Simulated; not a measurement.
# How long does MP2 take for SiBr3Cl?

SiBr3Cl (SMILES Br[Cl+][Si-](Br)Br) has 5 atoms, and is taken here as neutral and with spin multiplicity 1. A run at the MP2/def2-TZVPP level (228 basis functions) needed 62 s, on 2 threads of an Intel Xeon at 2.5 GHz (Skylake/Cascade Lake). Every run below took under five minutes.

Neighbour distances: Br–Cl 2.56 Å, Si–Br 2.20 Å, Si–Cl 2.09 Å. Single points, computed with an electronic-structure code. Each one ran with 2 threads of an Intel Xeon at 2.5 GHz (Skylake/Cascade Lake).

| Method | Basis | Energy (hartree) | Correlation energy (hartree) | HOMO–LUMO gap (eV) | Dipole (D) | Wall time | Notes |
| --- | --- | --- | --- | --- | --- | --- | --- |
| PBE0 | def2-TZVPD (260 functions) | −8471.08396 | – | 2.53 | 5.15 | 46 s | also forces |
| MP2 | def2-TZVPP (228 functions) | −8466.88312 | −1.16720 | – | – | 62 s | 37 frozen orbitals |

No cost ratio is given, since the runs differ in settings.

Another geometry was used too. Neighbour distances: Br–Cl 2.68 Å, Si–Br 2.20 Å, Si–Cl 1.99 Å. Single point, run with an electronic-structure code. Settings: def2-SVP (132 functions); no search from other starts. r²SCAN-D4 took 4.8 s on 2 threads of an Intel Xeon at 2.5 GHz (Skylake/Cascade Lake). Result: energy −8470.97404 hartree.

The MP2/def2-TZVPP run was launched with `dft run input.yaml --threads 2 --pin off --max-ram 4350MiB --events-out events.jsonl --progress --plain --runs-dir runs`.

Each time is the wall time of a single run on a shared host, where other jobs can slow it. The times of the program are those of a development build of December 2026. Unless noted, its times include a search for a lower state from other starts. The results hold for the settings shown, and need not be converged.
